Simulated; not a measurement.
# How long does CCSD(T) take for C4H6Se?

C4H6Se (SMILES CC1C=C[Se]1) has 11 atoms, and is taken here as neutral and with spin multiplicity 1. A run at the CCSD(T)/def2-SVP level (118 basis functions) finished in 20 s, on 2 threads of an Intel Xeon at 2.7 GHz.

Neighbour distances: C–Se 1.93 to 2.04 Å, C–C 1.34 to 1.52 Å, C–H 1.09 to 1.11 Å. Single points, computed with an electronic-structure code. Hardware for each run: 2 threads of an Intel Xeon at 2.7 GHz.

| Method | Basis | Energy (hartree) | Correlation energy (hartree) | Wall time | Notes |
| --- | --- | --- | --- | --- | --- |
| MP2 | def2-TZVPP (256 functions) | −2555.74444 | −0.93642 | 11 s | 13 frozen orbitals |
| CCSD(T) | def2-SVP (118 functions) | −2555.18923 | −0.85138 | 20 s | 13 frozen orbitals |

No cost ratio is given, since the runs differ in settings.

Another geometry was used too. Neighbour distances: C–Se 1.91 to 2.03 Å, C–C 1.33 to 1.51 Å, C–H 1.07 to 1.09 Å. Single point, computed with an electronic-structure code. Settings: def2-SVP (118 functions); no search from other starts. r²SCAN-D4 took 1.9 s on 2 threads of an Intel Xeon at 2.7 GHz. Result: energy −2557.02916 hartree.

The CCSD(T)/def2-SVP run was launched with `dft run input.yaml --threads 2 --pin off --max-ram 4350MiB --events-out events.jsonl --progress --plain --runs-dir runs`.

Each time is the wall time of a single run on a shared host, where other jobs can slow it. The times of the program are those of a development build of December 2026. Unless noted, its times include a search for a lower state from other starts. The results hold for the settings shown, and need not be converged.
